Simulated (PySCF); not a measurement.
# What ωB97X and PBE0 cost for C7H14O3

C7H14O3 (SMILES CCCCOC(=O)C(C)O) has 24 atoms, and is taken here as neutral and with spin multiplicity 1. An NMR calculation at the PBE0/pcSseg-1 level (240 basis functions) finished in 49 s in PySCF, on 1 thread of an Arm Neoverse V1. Every run below took under a minute.

Neighbour distances: C–O 1.21 to 1.43 Å, C–C 1.52 to 1.54 Å, O–H 0.97 Å, C–H 1.09 to 1.10 Å. NMR calculation with field gradients, computed with PySCF 2.14.0 (with in-house routines). Settings: pcSseg-1 (240 functions); density fitting. PBE0 took 49 s on 1 thread of an Arm Neoverse V1. Result: mean C shielding 126.0 ppm, mean H shielding 29.68 ppm, HOMO–LUMO gap 7.94 eV.

Another geometry was used too. Neighbour distances: C–O 1.21 to 1.43 Å, C–C 1.51 to 1.52 Å, O–H 0.97 Å, C–H 1.10 to 1.11 Å. Single point, computed with PySCF 2.14.0 (with in-house routines). Settings: ma-def2-SVP (250 functions); density fitting. ωB97X-D3(BJ) took 23 s on 1 thread of an Arm Neoverse V2. Result: energy −500.71433 hartree, HOMO–LUMO gap 12.13 eV, dipole 3.39 D.

Each time is the wall time of a single run on a shared host, where other jobs can slow it. Results belong to these settings; their convergence is not shown here.
